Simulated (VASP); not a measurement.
# Bi2Te2Se: results and run times by method

The system is a crystal of composition Bi2Te2Se. A run at the r²SCAN level (5 atoms, 7×7×7 k mesh) took 9.4 min in VASP, with 1 MPI rank on an Intel Xeon. Every run below took under ten minutes.

Cell: 5 atoms, space group I4/mmm, edges of 5.789, 5.789 and 6.378 Å, angles of 63°, 63° and 90°, 32.78 Å³ per atom. Single point with forces and stress, computed with VASP 6.6.1. Settings: plane waves to 550 eV with PAW (Bi_d, Se, Te); a 7×7×7 k mesh; no spin polarisation. r²SCAN took 9.4 min with 1 MPI rank on an Intel Xeon. Result: no gap, pressure 0.0 GPa, largest force 0.008 eV/Å.

The time of r²SCAN includes a first step with PBE, which took 2.3 min.

Another cell: 5 atoms, space group I4/mmm, edges of 4.502, 4.502 and 7.750 Å, angles of 73.1°, 73.1° and 90°, 28.65 Å³ per atom. Single point with forces, stress and fields on a grid, run with VASP 6.6.1. Settings: plane waves to 500 eV with PAW (Bi_d, Se, Te); an 8×8×8 k mesh; no spin polarisation. PBE took 2.4 min with 1 MPI rank on an Intel Xeon. Result: no gap, pressure 36.7 GPa, largest force 2.051 eV/Å.

The forces show that the atoms are well away from equilibrium.

Each step of the r²SCAN run was launched with `mpirun -np 1 vasp_std > vasp.out`.

Each time is the wall time of a single run on a host shared with other jobs, which makes it rough. Results belong to these settings; their convergence is not shown here.
